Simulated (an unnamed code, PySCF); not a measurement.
# C4H10O2: results and run times by method

C4H10O2 (SMILES COCC(C)O) has 16 atoms, and is taken here as neutral and with spin multiplicity 1. A run at the CCSD(T)/def2-SVP level (134 basis functions) took 29 s in the unnamed code, on 2 threads of an Intel Xeon Platinum 8488C (Sapphire Rapids).

Neighbour distances: C–O 1.40 to 1.42 Å, C–C 1.53 Å, O–H 0.97 Å, C–H 1.10 to 1.11 Å. Single points, computed with the unnamed code. Each one ran with 2 threads of an Intel Xeon Platinum 8488C (Sapphire Rapids).
- MP2 (def2-TZVPP, 326 functions; 6 frozen orbitals): 14 s; energy −308.30265 hartree, correlation energy −1.17784 hartree
- CCSD(T) (def2-SVP, 134 functions; 6 frozen orbitals): 29 s; energy −307.80442 hartree, correlation energy −1.03508 hartree

No ratio is drawn from the two times, since the runs differ in settings.

Another geometry was used too. Neighbour distances: C–O 1.40 to 1.41 Å, C–C 1.52 to 1.53 Å, O–H 0.97 Å, C–H 1.09 to 1.10 Å. NMR calculation, computed with PySCF 2.14.0 (with in-house routines). Settings: pcSseg-1 (152 functions); density fitting; continuum solvent, chloroform; B97-2. Result: mean C shielding 127.6 ppm, mean H shielding 29.05 ppm, HOMO–LUMO gap 8.97 eV.

Another geometry was used too. Neighbour distances: C–O 1.40 to 1.41 Å, C–C 1.53 to 1.54 Å, O–H 0.97 Å, C–H 1.09 to 1.10 Å. Single point, run with the unnamed code. Settings: def2-SVP (134 functions); no search from other starts. r²SCAN-D4 took 2.0 s on 2 threads of an Intel Xeon Platinum 8488C (Sapphire Rapids). Result: energy −308.46512 hartree, HOMO–LUMO gap 7.55 eV.

The CCSD(T)/def2-SVP run was launched with `dft run input.yaml --threads 2 --pin off --max-ram 5220MiB --events-out events.jsonl --progress --plain --runs-dir runs`.

Each time is the wall time of a single run on a shared host, where other jobs can slow it. The times of the unnamed code are those of a development build of December 2026. Unless noted, its times include a search for a lower state from other starts. Results belong to these settings; their convergence is not shown here.
